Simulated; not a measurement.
# The cost of calculations on CH3FSeSi

CH3FSeSi (SMILES F[SiH]1C[Se]1) has 7 atoms, and is taken here as neutral and with spin multiplicity 1. A run at the CCSD(T)/def2-TZVPP level (194 basis functions) needed 1.7 min, on 2 threads of an Arm Neoverse V1. Every run below took under five minutes.

Neighbour distances include: Si–Se 2.20 Å, C–Se 2.05 Å, Si–F 1.59 Å, Si–C 1.82 Å. Single points, computed with an electronic-structure code. Hardware for each run: 2 threads of an Arm Neoverse V1.

| Method | Basis | Energy (hartree) | Correlation energy (hartree) | HOMO–LUMO gap (eV) | Dipole (D) | Wall time | Notes |
| --- | --- | --- | --- | --- | --- | --- | --- |
| LDA | def2-TZVPP (194 functions) | −2825.35558 | – | 4.25 | – | 1.6 s |  |
| revPBE-D4 | def2-TZVPP (194 functions) | −2830.64881 | – | 4.34 | – | 2.7 s |  |
| B97M-V | def2-TZVPP (194 functions) | −2830.39261 | – | 4.88 | – | 13 s |  |
| r²SCAN-D4 | def2-TZVPP (194 functions) | −2830.83993 | – | 4.79 | 1.61 | 6.5 s | also forces |
| HSE06-D4 | def2-TZVPP (194 functions) | −2830.38474 | – | 5.59 | – | 4.4 s |  |
| PBE0-D4 | def2-TZVPP (194 functions) | −2830.39478 | – | 6.36 | – | 4.1 s |  |
| ωB97X-V | def2-TZVPP (194 functions) | −2830.62429 | – | 10.77 | – | 11 s |  |
| PBE-QIDH | def2-TZVPP (194 functions) | −2829.97134 | – | – | – | 7.5 s | 16 frozen orbitals |
| MP2 | def2-QZVPP (363 functions) | −2829.18128 | −1.15164 | – | – | 23 s | 16 frozen orbitals |
| RPA@PBE | def2-TZVPP (194 functions) | −2829.16556 | −1.25549 | – | – | 6.0 s | 16 frozen orbitals |
| CCSD(T) | def2-TZVPP (194 functions) | −2828.82203 | −0.85528 | – | – | 1.7 min | 16 frozen orbitals |

At the same numerical settings on the same kind of machine, PBE-QIDH/def2-TZVPP took about 4.8 times as long as LDA/def2-TZVPP, RPA@PBE/def2-TZVPP about 3.9 times and CCSD(T)/def2-TZVPP about 67 times. No ratio to LDA/def2-TZVPP is drawn for r²SCAN-D4/def2-TZVPP or MP2/def2-QZVPP, since the runs differ in settings.

The CCSD(T)/def2-TZVPP run was launched with `dft run in.yaml --threads 2 --pin off --events-out ev --progress --plain --max-ram 4352MiB`.

Times are wall-clock times, each measured once on a shared host, where other jobs can slow it. The times of the program are those of a development build of December 2026. Unless noted, its times include a search for a lower state from other starts. The results hold for the settings shown, and need not be converged.
